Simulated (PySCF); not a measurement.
The cost of calculations on C8H24GeN4

C8H24GeN4 (SMILES C[N](C)[Ge]([N](C)C)([N](C)C)[N](C)C) has 37 atoms, and is taken here as neutral and with spin multiplicity 1. An NMR calculation at the PBE0/pcSseg-1 level (365 basis functions) took 2.1 min in PySCF, on 2 threads of an Intel Xeon Platinum 8581C (Emerald Rapids). Every run below took under five minutes.

Neighbour distances: Ge–N 1.83 to 1.84 Å, C–N 1.44 Å, C–H 1.10 to 1.11 Å. NMR calculations, run with PySCF 2.14.0 (with in-house routines). Settings: pcSseg-1 (365 functions); density fitting. Each one ran with 2 threads of an Intel Xeon Platinum 8581C (Emerald Rapids).

Method  Mean C shielding (ppm)  Mean H shielding (ppm)  HOMO–LUMO gap (eV)  Wall time  Notes
KT3     141.5                   28.73                   4.70                1.8 min
PBE0    144.3                   28.75                   6.74                2.1 min    also fields on a grid

No cost ratio is given, since the runs differ in settings.

Each time is the wall time of a single run on a shared host, where other jobs can slow it. Results belong to these settings; their convergence is not shown here.
